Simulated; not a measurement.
How long does r²SCAN take for C4H10B2O?

C4H10B2O (SMILES BC1COC(B)C1) has 17 atoms, and is taken here as neutral and with spin multiplicity 1. A run at the r²SCAN-D4/def2-SVP level (148 basis functions) finished in 7.8 s, on 2 threads of an Intel Xeon at 2.5 GHz (Skylake/Cascade Lake).

Neighbour distances include: C–O 1.40 to 1.42 Å, C–C 1.54 to 1.56 Å, B–C 1.57 Å, C–H 1.09 to 1.11 Å. Single points, run with an electronic-structure code. Each one ran with 2 threads of an Intel Xeon at 2.5 GHz (Skylake/Cascade Lake).

Method     Basis                     Energy (hartree)  HOMO–LUMO gap (eV)  Wall time  Notes
r²SCAN-D4  def2-SVP (148 functions)  −282.90374        3.69                7.8 s      no search from other starts
HF         STO-3G (45 functions)     −278.02614        –                   1.3 s

No cost ratio is given, since the runs differ in settings.

The r²SCAN-D4/def2-SVP run was launched with:
    dft run input.yaml --threads 2 --pin off --max-ram 5220MiB --events-out events.jsonl --progress --plain --runs-dir runs

Each time is the wall time of a single run on a host shared with other jobs, which makes it rough. The times of the program are those of a development build of December 2026. Unless noted, its times include a search for a lower state from other starts. Results belong to these settings; their convergence is not shown here.
